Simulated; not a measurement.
# What r²SCAN and CCSD(T) cost for C2H2BMg

C2H2BMg (SMILES [Mg][C]1=CB1) has 6 atoms, and is taken here as neutral and with spin multiplicity 2. A run at the CCSD(T)/def2-SVP level (70 basis functions) needed 9.9 s, on 2 threads of an Arm Neoverse N1. Every run below took under a minute.

Neighbour distances include: Mg–C 2.11 Å, C–C 1.37 Å, B–C 1.45 to 1.50 Å, C–H 1.08 Å. Single points, computed with an electronic-structure code. Settings: unrestricted. Each run used 2 threads of an Arm Neoverse N1.
- PBE0 (def2-TZVPD, 164 functions; also forces): 8.7 s; energy −302.04329 hartree, dipole 2.27 D
- MP2 (def2-TZVPP, 153 functions; 4 frozen orbitals): 4.5 s; energy −301.72578 hartree, correlation energy −0.57353 hartree
- CCSD(T) (def2-SVP, 70 functions; 4 frozen orbitals): 9.9 s; energy −301.35583 hartree, correlation energy −0.38643 hartree

No ratio to PBE0/def2-TZVPD is drawn for MP2/def2-TZVPP or CCSD(T)/def2-SVP, since the runs differ in settings.

Another geometry was used too. Neighbour distances include: Mg–C 2.15 Å, C–C 1.37 Å, B–C 1.47 to 1.52 Å, C–H 1.08 Å. Single point, computed with an electronic-structure code. Settings: def2-SVP (70 functions); unrestricted; no search from other starts. r²SCAN-D4 took 3.9 s on 2 threads of an Arm Neoverse N1. Result: energy −302.00051 hartree.

The CCSD(T)/def2-SVP run was launched with `dft run input.yaml --threads 2 --pin off --max-ram 4350MiB --events-out events.jsonl --progress --plain --runs-dir runs`.

Each time is the wall time of a single run on a shared host, where other jobs can slow it. The program was a development build of December 2026, and later builds may differ in speed. Unless noted, its times include a search for a lower state from other starts. The results hold for the settings shown, and need not be converged.
